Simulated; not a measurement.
How long does CCSD(T) take for C5H4N2O2?

C5H4N2O2 (SMILES COc1ncc(C#N)o1) has 13 atoms, and is taken here as neutral and with spin multiplicity 1. A run at the CCSD(T)/def2-SVP level (146 basis functions) took 3.6 min, on 2 threads of an AMD EPYC (Zen 3). Every run below took under five minutes.

Neighbour distances: C–O 1.30 to 1.42 Å, C–N 1.16 to 1.37 Å, C–C 1.37 to 1.41 Å, C–H 1.09 to 1.10 Å. Single points, run with an electronic-structure code. Each run used 2 threads of an AMD EPYC (Zen 3).

Method   Basis                       Energy (hartree)  Correlation energy (hartree)  Wall time  Notes
MP2      def2-TZVPP (335 functions)  −452.04784        −1.61755                      57 s       9 frozen orbitals
CCSD(T)  def2-SVP (146 functions)    −451.30358        −1.39820                      3.6 min    9 frozen orbitals

No ratio is drawn from the two times, since the runs differ in settings.

Another geometry was used too. Neighbour distances: C–O 1.31 to 1.42 Å, C–N 1.15 to 1.36 Å, C–C 1.37 to 1.40 Å, C–H 1.07 to 1.09 Å. Single point, run with an electronic-structure code. Settings: def2-SVP (146 functions); no search from other starts. r²SCAN-D4 took 13 s on 2 threads of an AMD EPYC (Zen 3). Result: energy −452.26439 hartree, HOMO–LUMO gap 4.27 eV.

The CCSD(T)/def2-SVP run was launched with:
    dft run input.yaml --threads 2 --pin off --max-ram 5220MiB --events-out events.jsonl --progress --plain --runs-dir runs

Each time is the wall time of a single run on a host shared with other jobs, which makes it rough. The program was a development build of December 2026, and later builds may differ in speed. Unless noted, its times include a search for a lower state from other starts. The results hold for the settings shown, and need not be converged.
